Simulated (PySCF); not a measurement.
# What KT3 and PBE0 cost for C5H7F

C5H7F (SMILES CC(F)C1=CC1) has 13 atoms, and is taken here as neutral and with spin multiplicity 1. An NMR calculation at the PBE0/pcSseg-1 level (137 basis functions) took 20 s in PySCF, on 1 thread of an Arm Neoverse N1.

Neighbour distances: C–F 1.39 Å, C–C 1.30 to 1.52 Å, C–H 1.06 to 1.10 Å. NMR calculations, computed with PySCF 2.14.0 (with in-house routines). Settings: density fitting. Each one ran with 1 thread of an Arm Neoverse N1.

| Method | Basis | Mean C shielding (ppm) | Mean H shielding (ppm) | HOMO–LUMO gap (eV) | Wall time | Notes |
| --- | --- | --- | --- | --- | --- | --- |
| KT3 | MINI (37 functions) | 164.9 | 27.71 | 5.17 | 6.8 s |  |
| PBE0 | pcSseg-1 (137 functions) | 114.0 | 28.81 | 7.12 | 20 s | also field gradients |

No cost ratio is given, since the runs differ in settings.

Times are wall-clock times, each measured once on a shared host, where other jobs can slow it. Results belong to these settings; their convergence is not shown here.
